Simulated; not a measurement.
# C2H4ClFSi at 2 levels of theory: results, times and hardware

C2H4ClFSi (SMILES C#C.F[SiH2]Cl) has 9 atoms, and is taken here as neutral and with spin multiplicity 1. A run at the r²SCAN-D4/def2-SVP level (98 basis functions) took 1.4 s, on 2 threads of an Arm Neoverse V2. Every run below took under ten seconds.

Neighbour distances include: Si–Cl 1.99 Å, Si–F 1.61 Å, C–C 1.19 Å, Si–H 1.45 Å. No bond of normal length joins C2H2 and SiH2ClF, which come within 2.85 Å. Single points, run with an electronic-structure code. Hardware for each run: 2 threads of an Arm Neoverse V2.

| Method | Basis | Energy (hartree) | Wall time | Notes |
| --- | --- | --- | --- | --- |
| r²SCAN-D4 | def2-SVP (98 functions) | −927.63906 | 1.4 s | no search from other starts |
| HF | STO-3G (37 functions) | −915.30153 | 0.12 s |  |

No cost ratio is given, since the runs differ in settings.

The r²SCAN-D4/def2-SVP run was launched with `dft run input.yaml --threads 2 --pin off --max-ram 4350MiB --events-out events.jsonl --progress --plain --runs-dir runs`.

Each time is the wall time of a single run on a shared host, where other jobs can slow it. The times of the program are those of a development build of December 2026. Unless noted, its times include a search for a lower state from other starts. Results belong to these settings; their convergence is not shown here.
